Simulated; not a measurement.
# How long does r²SCAN take for C2H8BSi?

C2H8BSi (SMILES B[C](C)[SiH3]) has 12 atoms, and is taken here as neutral and with spin multiplicity 2. A run at the r²SCAN-D4/def2-SVP level (100 basis functions) finished in 3.0 s, on 2 threads of an Arm Neoverse V2.

Neighbour distances include: Si–C 1.88 Å, C–C 1.49 Å, B–C 1.51 Å, Si–H 1.46 to 1.47 Å. Single points, computed with an electronic-structure code. Settings: unrestricted. Each run used 2 threads of an Arm Neoverse V2.
- r²SCAN-D4 (def2-SVP, 100 functions; no search from other starts): 3.0 s; energy −395.02376 hartree
- HF (STO-3G, 32 functions): 0.14 s; energy −389.40116 hartree

No cost ratio is given, since the runs differ in settings.

The r²SCAN-D4/def2-SVP run was launched with `dft run input.yaml --threads 2 --pin off --max-ram 4350MiB --events-out events.jsonl --progress --plain --runs-dir runs`.

Each time is the wall time of a single run on a shared host, where other jobs can slow it. The program was a development build of December 2026, and later builds may differ in speed. Unless noted, its times include a search for a lower state from other starts. Results belong to these settings; their convergence is not shown here.
